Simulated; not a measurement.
# Timings for CH4GaNaSi: PBE0, CCSD(T) and more

CH4GaNaSi (SMILES C[SiH]1[Na-][Ga+]1) has 8 atoms, and is taken here as neutral and with spin multiplicity 1. A run at the CCSD(T)/def2-SVP level (99 basis functions) needed 8.1 s, on 2 threads of an Arm Neoverse V2.

Neighbour distances include: Ga–Si 2.35 Å, Na–Ga 3.09 Å, Na–Si 2.91 Å, Si–C 1.91 Å. Single points, run with an electronic-structure code. Hardware for each run: 2 threads of an Arm Neoverse V2.

| Method | Basis | Energy (hartree) | Correlation energy (hartree) | HOMO–LUMO gap (eV) | Dipole (D) | Wall time | Notes |
| --- | --- | --- | --- | --- | --- | --- | --- |
| PBE0 | def2-TZVPD (205 functions) | −2416.63612 | – | 3.17 | 4.97 | 6.9 s | also forces |
| MP2 | def2-TZVPP (209 functions) | −2414.91749 | −0.69763 | – | – | 6.0 s | 16 frozen orbitals |
| CCSD(T) | def2-SVP (99 functions) | −2414.27913 | −0.51119 | – | – | 8.1 s | 16 frozen orbitals |

No ratio to PBE0/def2-TZVPD is drawn for MP2/def2-TZVPP or CCSD(T)/def2-SVP, since the runs differ in settings.

The CCSD(T)/def2-SVP run was launched with `dft run input.yaml --threads 2 --pin off --max-ram 4350MiB --events-out events.jsonl --progress --plain --runs-dir runs`.

Times are wall-clock times, each measured once on a shared host, where other jobs can slow it. The program was a development build of December 2026, and later builds may differ in speed. Unless noted, its times include a search for a lower state from other starts. Results belong to these settings; their convergence is not shown here.
